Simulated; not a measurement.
# The cost of calculations on AlBGeH2

AlBGeH2 has 5 atoms, and is taken here with a charge of +1 and with spin multiplicity 2. A run at the CCSD(T)/def2-SVP level (74 basis functions) finished in 22 s, on 1 thread of an Intel Xeon at 2.5 GHz (Skylake/Cascade Lake).

Neighbour distances: B–Ge 2.03 Å, Al–B 2.19 Å, B–H 1.21 Å. Single points, computed with an electronic-structure code. Settings: unrestricted. Hardware for each run: 1 thread of an Intel Xeon at 2.5 GHz (Skylake/Cascade Lake).
- PBE0 (def2-TZVPD, 152 functions; also forces): 29 s; energy −2344.75068 hartree
- MP2 (def2-TZVPP, 149 functions; 15 frozen orbitals): 44 s; energy −2343.19677 hartree, correlation energy −0.35656 hartree
- CCSD(T) (def2-SVP, 74 functions; 15 frozen orbitals): 22 s; energy −2342.82477 hartree, correlation energy −0.36254 hartree

No ratio to PBE0/def2-TZVPD is drawn for MP2/def2-TZVPP or CCSD(T)/def2-SVP, since the runs differ in settings.

Another geometry was used too. Neighbour distances: B–Ge 2.05 Å, Al–B 2.08 Å, B–H 1.20 Å. Single point, run with an electronic-structure code. Settings: def2-SVP (74 functions); unrestricted; no search from other starts. r²SCAN-D4 took 6.3 s on 1 thread of an Intel Xeon at 2.5 GHz (Skylake/Cascade Lake). Result: energy −2344.72932 hartree.

The CCSD(T)/def2-SVP run was launched with `dft run input.yaml --threads 1 --pin off --max-ram 2610MiB --events-out events.jsonl --progress --plain --runs-dir runs`.

Each time is the wall time of a single run on a host shared with other jobs, which makes it rough. The times of the program are those of a development build of December 2026. Unless noted, its times include a search for a lower state from other starts. The results hold for the settings shown, and need not be converged.
